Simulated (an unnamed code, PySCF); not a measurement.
Timings for CH3BClFSe: LDA, CCSD(T) and more

CH3BClFSe (SMILES C[Se]B(F)Cl) has 8 atoms, and is taken here as neutral and with spin multiplicity 1. A run at the CCSD(T)/def2-TZVPP level (225 basis functions) took 66 s in the unnamed code, on 4 threads of an Intel Xeon Platinum 8581C (Emerald Rapids).

Neighbour distances include: C–Se 1.95 Å, B–Se 1.93 Å, B–Cl 1.75 Å, B–F 1.32 Å. Single points, computed with the unnamed code. Hardware for each run: 4 threads of an Intel Xeon Platinum 8581C (Emerald Rapids).

Method     Basis                       Energy (hartree)  Correlation energy (hartree)  HOMO–LUMO gap (eV)  Dipole (D)  Wall time  Notes
LDA        def2-TZVPP (225 functions)  −3020.37685       –                             4.55                –           0.75 s
revPBE-D4  def2-TZVPP (225 functions)  −3026.25126       –                             4.71                –           1.1 s
B97M-V     def2-TZVPP (225 functions)  −3025.99011       –                             5.36                –           4.2 s
r²SCAN-D4  def2-TZVPP (225 functions)  −3026.44947       –                             5.21                2.14        2.3 s      also forces
HSE06-D4   def2-TZVPP (225 functions)  −3025.94859       –                             5.92                –           2.2 s
LC-ωPBE    def2-TZVPP (225 functions)  −3026.01088       –                             11.55               –           1.6 s
PBE0-D4    def2-TZVPP (225 functions)  −3025.96163       –                             6.70                –           1.8 s
B2PLYP     def2-TZVPP (225 functions)  −3025.94655       –                             –                   –           3.0 s      17 frozen orbitals
MP2        def2-QZVPP (420 functions)  −3024.70373       −1.34643                      –                   –           13 s       17 frozen orbitals
RPA@PBE    def2-TZVPP (225 functions)  −3024.76674       −1.54065                      –                   –           2.7 s      17 frozen orbitals
CCSD(T)    def2-TZVPP (225 functions)  −3024.34418       −1.05393                      –                   –           66 s       17 frozen orbitals

On like hardware and at like settings, B2PLYP/def2-TZVPP took about 2.7 times as long as revPBE-D4/def2-TZVPP, RPA@PBE/def2-TZVPP about 2.4 times and CCSD(T)/def2-TZVPP about 60 times. No ratio to revPBE-D4/def2-TZVPP is drawn for r²SCAN-D4/def2-TZVPP or MP2/def2-QZVPP, since the runs differ in settings.

Neighbour distances include: C–Se 1.95 Å, B–Se 1.93 Å, B–Cl 1.75 Å, B–F 1.32 Å. Single points, run with PySCF 2.14.0. Each run used 1 thread of an Intel Xeon at 2.5 GHz (Skylake/Cascade Lake).

Method   Basis                      Energy (hartree)  Correlation energy (hartree)  HOMO–LUMO gap (eV)  Dipole (D)  Notes
SVWN5    def2-TZVP (196 functions)  −3020.40175       –                             4.55                2.16        also forces
TPSS     def2-TZVP (196 functions)  −3026.53822       –                             4.88                2.10        also forces
PBE0     def2-SVP (107 functions)   −3025.31197       –                             6.85                1.99        also forces
CCSD(T)  def2-SVP (107 functions)   −3023.47036       −0.83149                      –                   –           17 frozen orbitals

The CCSD(T)/def2-TZVPP run was launched with:
    dft run in.yaml --threads 4 --pin off --events-out ev --progress --plain --max-ram 10444MiB

Each time is the wall time of a single run on a shared host, where other jobs can slow it. The unnamed code was a development build of December 2026, and later builds may differ in speed. Unless noted, its times include a search for a lower state from other starts. The results hold for the settings shown, and need not be converged.
